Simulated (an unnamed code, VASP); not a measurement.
# BaTa2As4: results and run times by method

The system is a crystal of composition BaTa2As4. A relaxation of cell and atoms at the r²SCAN+rVV10 level (7 atoms, 6×6×6 k mesh) finished in 91 s in the unnamed code, on 4 threads of an Arm Neoverse V1.

Starting cell: 7 atoms, space group R-3m, edges of 11.552 Å, angles of 21.7°, 26.44 Å³ per atom. Relaxation of cell and atoms, computed with the unnamed code. Settings: plane waves to 500 eV with PAW; a 6×6×6 k mesh; no spin polarisation. r²SCAN+rVV10 took 91 s on 4 threads of an Arm Neoverse V1. Result: relaxed volume 27.36 Å³/atom, no gap.

The cell is the same as at the start above. Single point with forces and stress, run with VASP 6.6.1. Settings: plane waves to 500 eV with PAW (As, Ba_sv, Ta_pv); a 6×6×6 k mesh; no spin polarisation; PBEsol. Result: no gap, pressure 0.5 GPa, largest force 0.035 eV/Å.

The r²SCAN+rVV10 run was launched with `dft run input.yaml --threads 4 --pin off --max-ram 4608MiB --backend cpu --events-out ev --progress --plain --runs-dir out`.

Times are wall-clock times, each measured once on a host shared with other jobs, which makes it rough. The unnamed code was a development build of December 2026, and later builds may differ in speed. Results belong to these settings; their convergence is not shown here.
